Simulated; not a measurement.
# Si7CO16: results and run times by method

The system is a supercell of composition Si7CO16 with a charge of −1 per cell. A run at the HSE06 level (24 atoms, 1×1×1 shifted k mesh) took 29 s, on 8 threads of an Arm Neoverse V2, building on an earlier run. Every run below took under a minute.

Cell: 24 atoms, edges of 8.726, 8.726 and 7.186 Å, angles of 65.7°, 65.7° and 48.6°, 15.27 Å³ per atom. Single points with forces, run with an electronic-structure code. Settings: a 1×1×1 shifted k mesh; spin-polarised; total moment held. Each one ran with 8 threads of an Arm Neoverse V2.
- PBE (plane waves to 550 eV with PAW (an earlier set)): 4.6 s; gap 0.07 eV, largest force 0.021 eV/Å, net moment 1.00 μB
- r²SCAN (plane waves to 500 eV with PAW (an earlier set)): 7.1 s; gap 0.20 eV, largest force 0.334 eV/Å, net moment 1.00 μB
- HSE06 (plane waves to 420 eV with PAW (an earlier set); started from an earlier run; also populations, field gradients and analysis of states): 29 s; gap 0.51 eV, largest force 0.541 eV/Å, net moment 1.00 μB

No ratio to PBE is drawn for r²SCAN or HSE06, since the runs differ in settings. At one k point in this cell, the results of HSE06 may be off.

The HSE06 run was launched with `dft run input.yaml --threads 8 --pin off --max-ram 19783MiB --backend cpu --events-out ev --progress --plain --runs-dir out`.

Times are wall-clock times, each measured once on a host shared with other jobs, which makes it rough. The times of the program are those of a development build of December 2026. With spin, its times can include a search for a lower state. Gaps lie between the cell's highest filled and lowest empty level on the k mesh. The 1×1×1 mesh is coarse, and a denser one would cost more. Results belong to these settings; their convergence is not shown here.
